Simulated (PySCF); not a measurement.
# TaNH3Cl5: results and run times by method

TaNH3Cl5 has 10 atoms, and is taken here as neutral and with spin multiplicity 1. A run at the CCSD(T)/def2-SVP level (151 basis functions) needed 98 s in PySCF, on 8 threads of an Intel Xeon 6975P-C (Granite Rapids). Every run below took under five minutes.

Neighbour distances: Ta–Cl 2.26 to 2.99 Å, Ta–N 2.04 Å, Cl–H 1.36 Å, N–H 1.01 Å. The geometry comes from a search for a transition state. Single points, run with PySCF 2.14.0. Settings: density fitting; core potential. Each one ran with 8 threads of an Intel Xeon 6975P-C (Granite Rapids).

| Method | Basis | Energy (hartree) | Correlation energy (hartree) | HOMO–LUMO gap (eV) | Dipole (D) | Wall time | Notes |
| --- | --- | --- | --- | --- | --- | --- | --- |
| PBE-D4 | def2-TZVPP (339 functions) | −2414.02574 | – | 3.25 | 2.89 | 15 s |  |
| SVWN5 | def2-TZVPP (339 functions) | −2407.03994 | – | 3.24 | 2.94 | 10 s |  |
| r²SCAN-D4 | def2-TZVPP (339 functions) | −2414.84553 | – | 3.61 | 3.01 | 22 s |  |
| B3LYP-D4 | def2-TZVPP (339 functions) | −2415.08942 | – | 4.83 | 2.94 | 15 s |  |
| PBE0-D4 | def2-TZVPP (339 functions) | −2414.15747 | – | 5.26 | 2.99 | 16 s |  |
| ωB97M-V | def2-TZVPP (339 functions) | −2414.75282 | – | 9.46 | 2.95 | 42 s |  |
| B2PLYP | def2-TZVPP (339 functions) | −2414.16465 | – | – | – | 15 s | 27 frozen orbitals |
| MP2 | def2-TZVPP (339 functions) | −2412.03624 | −1.58712 | – | – | 7.2 s | 27 frozen orbitals |
| CCSD(T) | def2-SVP (151 functions) | −2410.80881 | −1.24027 | – | – | 98 s | 27 frozen orbitals |

At the same numerical settings on the same kind of machine, ωB97M-V/def2-TZVPP took about 2.9 times as long as PBE-D4/def2-TZVPP, B2PLYP/def2-TZVPP about as long and MP2/def2-TZVPP about 0.49 times. A ratio under one can come from fewer iterations or a quieter host. No ratio to PBE-D4/def2-TZVPP is drawn for CCSD(T)/def2-SVP, since the runs differ in settings.

The CCSD(T)/def2-SVP run was launched with `python input.py`.

Each time is the wall time of a single run on a host shared with other jobs, which makes it rough. Results belong to these settings; their convergence is not shown here.
